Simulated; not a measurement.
# HfSiH2: results and run times by method

HfSiH2 has 4 atoms, and is taken here as neutral and with spin multiplicity 5, which need not be its ground state. A run at the CCSDT(Q)/def2-SVP level (60 basis functions) took 2.6 min, on 1 thread of an Arm Neoverse V1.

Neighbour distances: Hf–Si 2.60 Å, Si–H 1.50 Å. Single points, run with an electronic-structure code. Settings: def2-SVP (60 functions); core potential. Hardware for each run: 1 thread of an Arm Neoverse V1.

| Method | Energy (hartree) | Correlation energy (hartree) | Wall time | Notes |
| --- | --- | --- | --- | --- |
| LDA | −337.11198 | – | 13 s | unrestricted |
| PBE | −338.28965 | – | 32 s | unrestricted |
| r²SCAN | −338.41973 | – | 83 s | unrestricted |
| HF | −337.33370 | – | 4.1 s | unrestricted |
| B3LYP | −338.45743 | – | 9.0 s | unrestricted |
| PBE0 | −338.28654 | – | 9.0 s | unrestricted |
| ωB97M-V | −338.29872 | – | 73 s | unrestricted |
| B2PLYP | −338.10562 | – | 18 s | 9 frozen orbitals; unrestricted |
| RPA@PBE | −337.60143 | −0.30064 | 45 s | 9 frozen orbitals; unrestricted |
| SC-NEVPT2(10,11) | −337.45415 | – | 2.1 min | frozen core; restricted open-shell |
| CCSD(T) | −337.49072 | −0.15702 | 47 s | 9 frozen orbitals; unrestricted |
| BCCD(T) | −337.49080 | −0.15710 | 47 s | 9 frozen orbitals; unrestricted |
| CCSDT(Q) | −337.49242 | −0.15872 | 2.6 min | 9 frozen orbitals; unrestricted |

No ratio to PBE is drawn for the higher levels, because of different settings or searches for a lower state. CCSDT(Q) lies 1.70 millihartree below CCSD(T).

The CCSDT(Q) run was launched with `dft run in.yaml --threads 1 --pin off --events-out ev --progress --plain --max-ram 2393MiB`.

Each time is the wall time of a single run on a host shared with other jobs, which makes it rough. The program was a development build of December 2026, and later builds may differ in speed. Unless noted, its times include a search for a lower state from other starts. Results belong to these settings; their convergence is not shown here.
